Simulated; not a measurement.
# CH3ClF2Si2: results and run times by method

CH3ClF2Si2 (SMILES C[Si](F)=[Si](F)Cl) has 9 atoms, and is taken here as neutral and with spin multiplicity 1. A run at the r²SCAN-D4/def2-SVP level (111 basis functions) needed 2.0 s, on 2 threads of an Intel Xeon Platinum 8488C (Sapphire Rapids).

Neighbour distances include: Si–Cl 2.04 Å, Si–Si 2.24 Å, Si–F 1.62 to 1.63 Å, Si–C 1.90 Å. Single points, computed with an electronic-structure code. Hardware for each run: 2 threads of an Intel Xeon Platinum 8488C (Sapphire Rapids).
- r²SCAN-D4 (def2-SVP, 111 functions; no search from other starts): 2.0 s; energy −1278.18912 hartree, HOMO–LUMO gap 2.08 eV
- HF (STO-3G, 45 functions): 0.47 s; energy −1261.06044 hartree

No ratio is drawn from the two times, since the runs differ in settings.

The r²SCAN-D4/def2-SVP run was launched with `dft run input.yaml --threads 2 --pin off --max-ram 4350MiB --events-out events.jsonl --progress --plain --runs-dir runs`.

Times are wall-clock times, each measured once on a shared host, where other jobs can slow it. The times of the program are those of a development build of December 2026. Unless noted, its times include a search for a lower state from other starts. The results hold for the settings shown, and need not be converged.
